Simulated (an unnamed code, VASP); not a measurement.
# YbCoO3 at 2 levels of theory: results, times and hardware

The system is a crystal of composition YbCoO3. A run at the r²SCAN level (5 atoms, 6×6×6 k mesh) finished in 3.1 min in VASP, with 1 MPI rank on an Intel Xeon 6975P-C (Granite Rapids).

Starting cell: 5 atoms, space group Pm-3m, edges of 3.963 Å, angles of 90°, 12.45 Å³ per atom. Relaxation of cell and atoms, run with the unnamed code. Further output: populations. Settings: plane waves to 420 eV with PAW; a 3×3×3 k mesh; spin-polarised; PBE. Result: relaxed volume 14.07 Å³/atom, no gap, net moment 3.04 μB.

Another cell: 5 atoms, space group Pm-3m, edges of 3.685 Å, angles of 90°, 10.00 Å³ per atom. Single point with fields on a grid, computed with VASP 6.6.1. Settings: plane waves to 800 eV with PAW (Co, O, Yb); a 6×6×6 k mesh; no spin polarisation. r²SCAN took 3.1 min with 1 MPI rank on an Intel Xeon 6975P-C (Granite Rapids). Result: no gap, pressure 0.0 GPa.

The time of r²SCAN includes a first step with PBE, which took 68 s.

Each step of the r²SCAN run was launched with `mpirun -np 1 vasp_std > vasp.out`.

Each time is the wall time of a single run on a host shared with other jobs, which makes it rough. The unnamed code was a development build of December 2026. The 3×3×3 mesh is coarse, and a denser one would cost more. Results belong to these settings; their convergence is not shown here.
